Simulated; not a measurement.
# C2H4Cl2Si at 2 levels of theory: results, times and hardware

C2H4Cl2Si (SMILES ClC=C[SiH2]Cl) has 9 atoms, and is taken here as neutral and with spin multiplicity 1. A run at the r²SCAN-D4/def2-SVP level (102 basis functions) took 3.9 s, on 2 threads of an AMD EPYC (Zen 3). Every run below took under ten seconds.

Neighbour distances include: Si–Cl 2.01 Å, C–Cl 1.72 Å, Si–C 1.88 Å, C–C 1.32 Å. Single points, run with an electronic-structure code. Hardware for each run: 2 threads of an AMD EPYC (Zen 3).

| Method | Basis | Energy (hartree) | Wall time | Notes |
| --- | --- | --- | --- | --- |
| r²SCAN-D4 | def2-SVP (102 functions) | −1287.96612 | 3.9 s | no search from other starts |
| HF | STO-3G (41 functions) | −1271.92432 | 0.67 s |  |

No ratio is drawn from the two times, since the runs differ in settings.

The r²SCAN-D4/def2-SVP run was launched with `dft run input.yaml --threads 2 --pin off --max-ram 4350MiB --events-out events.jsonl --progress --plain --runs-dir runs`.

Times are wall-clock times, each measured once on a host shared with other jobs, which makes it rough. The program was a development build of December 2026, and later builds may differ in speed. Unless noted, its times include a search for a lower state from other starts. Results belong to these settings; their convergence is not shown here.
